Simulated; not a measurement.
# Timings for CH5InS: PBE, PBE0 and more

CH5InS has 8 atoms, and is taken here with a charge of +1 and with spin multiplicity 2. A run at the PBE0-D4/def2-TZVP level (148 basis functions) finished in 4.4 s, on 4 threads of an Arm Neoverse N1, building on an earlier run. Every run below took under ten seconds.

Neighbour distances: In–S 2.40 Å, C–S 1.84 Å, In–H 1.72 Å, C–H 1.09 Å. Single points, run with an electronic-structure code. Settings: def2-TZVP (148 functions); unrestricted; no search from other starts; core potential; started from an earlier run. Hardware for each run: 4 threads of an Arm Neoverse N1.

| Method | Energy (hartree) | Wall time |
| --- | --- | --- |
| PBE-D4 | −628.92017 | 3.6 s |
| r²SCAN-D4 | −629.16587 | 7.5 s |
| PBE0-D4 | −628.96082 | 4.4 s |

No ratio to PBE-D4 is drawn for r²SCAN-D4 or PBE0-D4, because of a start from an earlier run.

The PBE0-D4 run was launched with `dft run in.yaml --threads 4 --pin off --events-out ev --progress --plain --max-ram 3916MiB`.

Times are wall-clock times, each measured once on a host shared with other jobs, which makes it rough. The times of the program are those of a development build of December 2026. Results belong to these settings; their convergence is not shown here.
